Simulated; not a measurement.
# CH3AlMgN: results and run times by method

CH3AlMgN has 7 atoms, and is taken here as neutral and with spin multiplicity 2. A run at the r²SCAN-D4/def2-SVP level (79 basis functions) took 8.7 s, on 1 thread of an Arm Neoverse N1. Every run below took under ten seconds.

Neighbour distances include: Al–N 1.92 Å, Al–C 2.02 Å, Mg–N 2.04 Å, Mg–C 2.62 Å. Single points, run with an electronic-structure code. Settings: unrestricted. Each one ran with 1 thread of an Arm Neoverse N1.
- r²SCAN-D4 (def2-SVP, 79 functions; no search from other starts): 8.7 s; energy −536.75665 hartree
- HF (STO-3G, 31 functions): 0.53 s; energy −528.92203 hartree

No cost ratio is given, since the runs differ in settings.

The r²SCAN-D4/def2-SVP run was launched with `dft run input.yaml --threads 1 --pin off --max-ram 2610MiB --events-out events.jsonl --progress --plain --runs-dir runs`.

Times are wall-clock times, each measured once on a shared host, where other jobs can slow it. The program was a development build of December 2026, and later builds may differ in speed. Unless noted, its times include a search for a lower state from other starts. The results hold for the settings shown, and need not be converged.
